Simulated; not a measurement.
# The cost of calculations on Al2SiH4ClF

Al2SiH4ClF has 9 atoms, and is taken here as neutral and with spin multiplicity 1. A run at the r²SCAN-D4/def2-SVP level (106 basis functions) needed 3.9 s, on 1 thread of an Intel Xeon 6975P-C (Granite Rapids). Every run below took under ten seconds.

Neighbour distances include: Al–Cl 2.02 Å, Al–Si 2.44 to 2.50 Å, Al–Al 3.00 Å, Al–F 1.79 to 1.84 Å. Single points, run with an electronic-structure code. Each run used 1 thread of an Intel Xeon 6975P-C (Granite Rapids).

| Method | Basis | Energy (hartree) | HOMO–LUMO gap (eV) | Wall time | Notes |
| --- | --- | --- | --- | --- | --- |
| r²SCAN-D4 | def2-SVP (106 functions) | −1336.26595 | 1.56 | 3.9 s | no search from other starts |
| HF | STO-3G (45 functions) | −1318.66068 | – | 0.48 s |  |

No cost ratio is given, since the runs differ in settings.

The r²SCAN-D4/def2-SVP run was launched with `dft run input.yaml --threads 1 --pin off --max-ram 2610MiB --events-out events.jsonl --progress --plain --runs-dir runs`.

Each time is the wall time of a single run on a shared host, where other jobs can slow it. The program was a development build of December 2026, and later builds may differ in speed. Unless noted, its times include a search for a lower state from other starts. The results hold for the settings shown, and need not be converged.
